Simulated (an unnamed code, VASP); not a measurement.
# How long does HSE06 take for HgCd3Te4?

The system is an interface cell of composition HgCd3Te4. A run at the HSE06 level (8 atoms, 4×4×1 k mesh) finished in 56 s in the unnamed code, on 7 threads of an Arm Neoverse V2.

Cell: 8 atoms, edges of 4.589, 4.589 and 12.993 Å, angles of 90°. Single points with forces, populations and analysis of states, run with the unnamed code. Settings: a 4×4×1 k mesh; no spin polarisation. Each run used 7 threads of an Arm Neoverse V2.

| Method | Basis | Gap (eV) | Largest force (eV/Å) | Wall time |
| --- | --- | --- | --- | --- |
| r²SCAN | PAW, 500 eV | 0.77 | 0.014 | 6.4 s |
| HSE06 | PAW, 420 eV | 1.16 | 0.033 | 56 s |

No cost ratio is given, since the runs differ in settings.

The cell is the same as above. Single points with forces and stress, computed with VASP 6.6.1. Settings: no spin polarisation. Hardware for each run: 1 MPI rank on an Intel Xeon.

| Method | Basis | k mesh | Gap (eV) | Largest force (eV/Å) |
| --- | --- | --- | --- | --- |
| PBEsol | PAW (Cd, Hg, Te), 400 eV | 6×6×2 | 0.24 | 0.002 |
| r²SCAN | PAW (Cd, Hg, Te), 440 eV | 4×4×1 | 0.76 | 0.013 |

The HSE06 run was launched with `dft run in.yaml --threads 7 --pin off --max-ram 13300MiB --runs-dir r --events-out ev --progress --plain`.

Times are wall-clock times, each measured once on a shared host, where other jobs can slow it. The unnamed code was a development build of December 2026, and later builds may differ in speed. Gaps lie between the cell's highest filled and lowest empty level on the k mesh. Results belong to these settings; their convergence is not shown here.
